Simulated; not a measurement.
# How long does PBE0 take for SiNH2O?

SiNH2O (SMILES N[Si-]=O) has 5 atoms, and is taken here with a charge of −1 and with spin multiplicity 3, which need not be its ground state. A run at the PBE0/def2-TZVPD level (138 basis functions) finished in 12 s, on 2 threads of an Intel Xeon at 2.5 GHz (Skylake/Cascade Lake).

Neighbour distances: Si–O 1.59 Å, Si–N 1.79 Å, N–H 1.01 to 1.02 Å. Single point, run with an electronic-structure code. Settings: def2-TZVPD (138 functions); unrestricted. PBE0 took 12 s on 2 threads of an Intel Xeon at 2.5 GHz (Skylake/Cascade Lake). Result: energy −420.45190 hartree.

Another geometry was used too. Neighbour distances: Si–O 1.55 Å, Si–N 1.81 Å, N–H 1.02 Å. Single point, run with an electronic-structure code. Settings: def2-SVPD (83 functions); unrestricted; no search from other starts. r²SCAN-D4 took 8.5 s on 2 threads of an Intel Xeon at 2.5 GHz (Skylake/Cascade Lake). Result: energy −420.37356 hartree.

A busy host probably lengthened the run of r²SCAN-D4.

The PBE0/def2-TZVPD run was launched with `dft run input.yaml --threads 2 --pin off --max-ram 4350MiB --events-out events.jsonl --progress --plain --runs-dir runs`.

Each time is the wall time of a single run on a host shared with other jobs, which makes it rough. The times of the program are those of a development build of December 2026. Unless noted, its times include a search for a lower state from other starts. Results belong to these settings; their convergence is not shown here.
